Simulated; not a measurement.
# C2H6BNOS at 12 levels of theory: results, times and hardware

C2H6BNOS (SMILES CSC(=N)BO) has 12 atoms, and is taken here as neutral and with spin multiplicity 1. A run at the CCSD(T)/def2-TZVPP level (281 basis functions) took 2.9 min, on 4 threads of an Intel Xeon Platinum 8375C (Ice Lake). Every run below took under five minutes.

Neighbour distances include: C–S 1.75 to 1.80 Å, C–N 1.28 Å, B–O 1.33 Å, B–C 1.60 Å. Single points, computed with an electronic-structure code. Each run used 4 threads of an Intel Xeon Platinum 8375C (Ice Lake).

| Method | Basis | Energy (hartree) | Correlation energy (hartree) | HOMO–LUMO gap (eV) | Dipole (D) | Wall time | Notes |
| --- | --- | --- | --- | --- | --- | --- | --- |
| BLYP-D4 | def2-TZVPP (281 functions) | −632.92966 | – | 3.23 | – | 2.2 s |  |
| revPBE-D4 | def2-TZVPP (281 functions) | −632.87543 | – | 3.28 | – | 2.2 s |  |
| B97M-V | def2-TZVPP (281 functions) | −632.86606 | – | 3.70 | – | 8.0 s |  |
| r²SCAN-D4 | def2-TZVPP (281 functions) | −632.83045 | – | 3.61 | 2.27 | 4.2 s | also forces |
| HF | cc-pVTZ-DK (268 functions) | −632.08866 | – | – | 2.42 | 4.9 s | also forces |
| CAM-B3LYP-D4 | def2-TZVPP (281 functions) | −632.89389 | – | 7.71 | – | 4.6 s |  |
| HSE06-D4 | def2-TZVPP (281 functions) | −632.55900 | – | 4.50 | – | 3.5 s |  |
| PBE0-D4 | def2-TZVPP (281 functions) | −632.57936 | – | 5.29 | – | 3.2 s |  |
| PBE-QIDH | def2-TZVPP (281 functions) | −632.44897 | – | – | – | 8.0 s | 10 frozen orbitals |
| MP2 | def2-QZVPP (535 functions) | −632.04537 | −1.12769 | – | – | 34 s | 10 frozen orbitals |
| RPA@PBE | def2-TZVPP (281 functions) | −632.52659 | −1.70227 | – | – | 6.0 s | 10 frozen orbitals |
| CCSD(T) | def2-TZVPP (281 functions) | −632.03745 | −1.14182 | – | – | 2.9 min | 10 frozen orbitals |

With matching settings and hardware, PBE-QIDH/def2-TZVPP took about 3.7 times as long as BLYP-D4/def2-TZVPP, RPA@PBE/def2-TZVPP about 2.8 times and CCSD(T)/def2-TZVPP about 80 times. No ratio to BLYP-D4/def2-TZVPP is drawn for r²SCAN-D4/def2-TZVPP or MP2/def2-QZVPP, since the runs differ in settings.

The CCSD(T)/def2-TZVPP run was launched with `dft run in.yaml --threads 4 --pin off --events-out ev --progress --plain --max-ram 10444MiB`.

Each time is the wall time of a single run on a shared host, where other jobs can slow it. The program was a development build of December 2026, and later builds may differ in speed. Unless noted, its times include a search for a lower state from other starts. The results hold for the settings shown, and need not be converged.
